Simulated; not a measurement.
# The cost of calculations on CH5NaSi

CH5NaSi has 8 atoms, and is taken here as neutral and with spin multiplicity 1. A run at the CCSD(T)/def2-TZVPP level (175 basis functions) finished in 40 s, on 2 threads of an Arm Neoverse V2.

Neighbour distances include: Na–Si 3.31 Å, Si–C 1.82 Å, Na–C 2.31 Å, Si–H 1.50 Å. Single points, run with an electronic-structure code. Settings: def2-TZVPP (175 functions). Each run used 2 threads of an Arm Neoverse V2.

| Method | Energy (hartree) | Correlation energy (hartree) | HOMO–LUMO gap (eV) | Wall time | Notes |
| --- | --- | --- | --- | --- | --- |
| PBE-D4 | −492.56976 | – | – | 2.1 s |  |
| r²SCAN-D4 | −492.81117 | – | – | 4.6 s |  |
| B3LYP-D4 | −492.94779 | – | – | 3.3 s |  |
| PBE0-D4 | −492.62112 | – | 3.54 | 2.7 s |  |
| ωB97M-V | −492.82435 | – | – | 11 s |  |
| CCSD(T) | −492.10519 | −0.54939 | – | 40 s | 7 frozen orbitals |

With matching settings and hardware, r²SCAN-D4 took about 2.2 times as long as PBE-D4, ωB97M-V about 5.0 times and CCSD(T) about 19 times.

The CCSD(T) run was launched with `dft run in.yaml --threads 2 --pin off --events-out ev --progress --plain --max-ram 4352MiB`.

Each time is the wall time of a single run on a host shared with other jobs, which makes it rough. The program was a development build of December 2026, and later builds may differ in speed. Unless noted, its times include a search for a lower state from other starts. The results hold for the settings shown, and need not be converged.
